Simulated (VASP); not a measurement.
# Timings for Y2Zr2O7: PBE and r²SCAN

The system is a periodic cell of composition Y2Zr2O7. A run at the r²SCAN level (22 atoms, 4×4×4 k mesh) took 21 min in VASP, with 1 MPI rank on an Intel Xeon Platinum 8488C (Sapphire Rapids).

Cell: 22 atoms, space group Fd-3m, edges of 7.501 Å, angles of 60°, 13.57 Å³ per atom. Single points with forces, stress and field gradients, run with VASP 6.6.1. Settings: a 4×4×4 k mesh; no spin polarisation.

| Method | Basis | Gap (eV) | Pressure (GPa) | Largest force (eV/Å) | Wall time | Hardware |
| --- | --- | --- | --- | --- | --- | --- |
| PBE | PAW (O, Y_sv, Zr_sv), 520 eV | 2.78 | −3.2 | 0.179 | 12 min | 1 MPI rank, AMD EPYC 7R13 (Zen 3) |
| r²SCAN | PAW (O, Y_sv, Zr_sv), 580 eV | 3.25 | −6.1 | 0.258 | 21 min | 1 MPI rank, Intel Xeon Platinum 8488C (Sapphire Rapids) |

No ratio is drawn from the two times, since the runs differ in hardware and settings. The time of r²SCAN includes a first step with PBE, which took 6.6 min. A busy host probably lengthened the runs of PBE and r²SCAN.

Each step of the r²SCAN run was launched with `mpirun -np 1 vasp_std > vasp.out`.

Each time is the wall time of a single run on a host shared with other jobs, which makes it rough. Gaps are read on the k mesh, which can miss the band edges. Results belong to these settings; their convergence is not shown here.
